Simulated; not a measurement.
# What PBE and CCSD(T) cost for CH8AsGa

CH8AsGa has 11 atoms, and is taken here as neutral and with spin multiplicity 1. A run at the CCSD(T)/def2-TZVPP level (239 basis functions) finished in 1.9 min, on 8 threads of an Arm Neoverse V1. Every run below took under five minutes.

Neighbour distances: Ga–C 1.97 Å, As–H 1.52 to 1.53 Å, Ga–H 1.57 to 1.58 Å, C–H 1.09 to 1.10 Å. No bond of normal length joins CH5Ga and AsH3, which come within 2.36 Å. Single points, computed with an electronic-structure code. Each one ran with 8 threads of an Arm Neoverse V1.

| Method | Basis | Energy (hartree) | Correlation energy (hartree) | HOMO–LUMO gap (eV) | Wall time | Notes |
| --- | --- | --- | --- | --- | --- | --- |
| BLYP-D4 | def2-TZVPP (239 functions) | −4203.71981 | – | – | 1.3 s |  |
| PBE-D4 | def2-TZVPP (239 functions) | −4202.93124 | – | – | 1.4 s |  |
| B97M-V | def2-TZVPP (239 functions) | −4202.85240 | – | – | 5.5 s |  |
| r²SCAN-D4 | def2-TZVPP (239 functions) | −4203.57967 | – | – | 2.8 s |  |
| HF | STO-3G (49 functions) | −4152.17369 | – | – | 0.40 s |  |
| B3LYP-D4 | def2-TZVPP (239 functions) | −4203.74590 | – | – | 1.8 s |  |
| PBE0-D4 | def2-TZVPP (239 functions) | −4203.04944 | – | 6.82 | 2.1 s |  |
| ωB97M-V | def2-TZVPP (239 functions) | −4203.34620 | – | – | 6.0 s |  |
| B2PLYP | def2-TZVPP (239 functions) | −4202.83911 | – | – | 3.4 s | 19 frozen orbitals |
| MP2 | def2-QZVPP (475 functions) | −4201.29930 | −1.26043 | – | 26 s | 19 frozen orbitals |
| RPA@PBE | def2-TZVPP (239 functions) | −4201.08306 | −1.19797 | – | 3.3 s | 19 frozen orbitals |
| CCSD(T) | def2-TZVPP (239 functions) | −4200.73314 | −0.78261 | – | 1.9 min | 19 frozen orbitals |

At the same numerical settings on the same kind of machine, B2PLYP/def2-TZVPP took about 2.4 times as long as PBE-D4/def2-TZVPP, RPA@PBE/def2-TZVPP about 2.3 times and CCSD(T)/def2-TZVPP about 81 times. No ratio to PBE-D4/def2-TZVPP is drawn for MP2/def2-QZVPP, since the runs differ in settings.

The CCSD(T)/def2-TZVPP run was launched with `dft run in.yaml --threads 8 --pin off --events-out ev --progress --plain --max-ram 19148MiB`.

Times are wall-clock times, each measured once on a host shared with other jobs, which makes it rough. The program was a development build of December 2026, and later builds may differ in speed. Unless noted, its times include a search for a lower state from other starts. Results belong to these settings; their convergence is not shown here.
